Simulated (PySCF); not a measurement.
# C4H3O: results and run times by method

C4H3O (SMILES [C-]#CC(C)=O) has 8 atoms, and is taken here with a charge of −1 and with spin multiplicity 1. An NMR calculation at the PBE0/pcSseg-1 level (100 basis functions) finished in 3.8 s in PySCF, on 1 thread of an Arm Neoverse V1. Every run below took under ten seconds.

Neighbour distances: C–O 1.23 Å, C–C 1.26 to 1.53 Å, C–H 1.10 Å. NMR calculation, computed with PySCF 2.14.0 (with in-house routines). Settings: pcSseg-1 (100 functions); density fitting. PBE0 took 3.8 s on 1 thread of an Arm Neoverse V1. Result: mean C shielding 41.3 ppm, mean H shielding 29.60 ppm, HOMO–LUMO gap 5.46 eV.

The geometry is the same as above. Single point, computed with PySCF 2.14.0 (with in-house routines). Settings: ma-def2-TZVP (193 functions); density fitting. ωB97X-D3(BJ) took 5.8 s on 1 thread of an Arm Neoverse V1. Result: energy −229.55825 hartree, HOMO–LUMO gap 8.33 eV.

Each time is the wall time of a single run on a shared host, where other jobs can slow it. Results belong to these settings; their convergence is not shown here.
